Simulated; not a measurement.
# What LDA and CCSD(T) cost for GaSiH3O4F2

GaSiH3O4F2 has 11 atoms, and is taken here as neutral and with spin multiplicity 1. A run at the CCSD(T)/def2-SVP level (149 basis functions) needed 58 s, on 4 threads of an Arm Neoverse V2. Every run below took under a minute.

Neighbour distances include: Ga–Si 2.65 Å, Ga–F 1.74 Å, Ga–O 1.83 to 2.08 Å, Si–O 1.61 to 1.71 Å. Single points, run with an electronic-structure code. Each run used 4 threads of an Arm Neoverse V2.

| Method | Basis | Energy (hartree) | Correlation energy (hartree) | HOMO–LUMO gap (eV) | Dipole (D) | Wall time | Notes |
| --- | --- | --- | --- | --- | --- | --- | --- |
| LDA | def2-TZVPP (318 functions) | −2709.75609 | – | 5.83 | – | 2.6 s |  |
| BLYP-D4 | def2-TZVPP (318 functions) | −2717.35792 | – | 5.80 | – | 4.9 s |  |
| B97M-V | def2-TZVPP (318 functions) | −2716.72296 | – | 6.58 | – | 19 s |  |
| r²SCAN-D4 | def2-TZVPP (318 functions) | −2717.08187 | – | 6.76 | 4.67 | 12 s | also forces |
| CAM-B3LYP-D4 | def2-TZVPP (318 functions) | −2717.34065 | – | 11.00 | – | 10 s |  |
| HSE06-D4 | def2-TZVPP (318 functions) | −2716.42694 | – | 7.86 | – | 9.5 s |  |
| PBE0-D4 | def2-TZVPP (318 functions) | −2716.45490 | – | 8.64 | – | 8.5 s |  |
| B2PLYP | def2-TZVPP (318 functions) | −2716.56783 | – | – | – | 15 s | 20 frozen orbitals |
| MP2 | def2-TZVPP (318 functions) | −2714.65684 | −1.78208 | – | – | 11 s | 20 frozen orbitals |
| RPA@PBE | def2-TZVPP (318 functions) | −2715.40798 | −2.65821 | – | – | 14 s | 20 frozen orbitals |
| CCSD(T) | def2-SVP (149 functions) | −2713.30505 | −1.44356 | – | – | 58 s | 20 frozen orbitals |

On like hardware and at like settings, B2PLYP/def2-TZVPP took about 5.9 times as long as LDA/def2-TZVPP, MP2/def2-TZVPP about 4.1 times and RPA@PBE/def2-TZVPP about 5.5 times. No ratio to LDA/def2-TZVPP is drawn for r²SCAN-D4/def2-TZVPP or CCSD(T)/def2-SVP, since the runs differ in settings.

The CCSD(T)/def2-SVP run was launched with `dft run in.yaml --threads 4 --pin off --events-out ev --progress --plain --max-ram 11315MiB`.

Each time is the wall time of a single run on a host shared with other jobs, which makes it rough. The program was a development build of December 2026, and later builds may differ in speed. Unless noted, its times include a search for a lower state from other starts. Results belong to these settings; their convergence is not shown here.
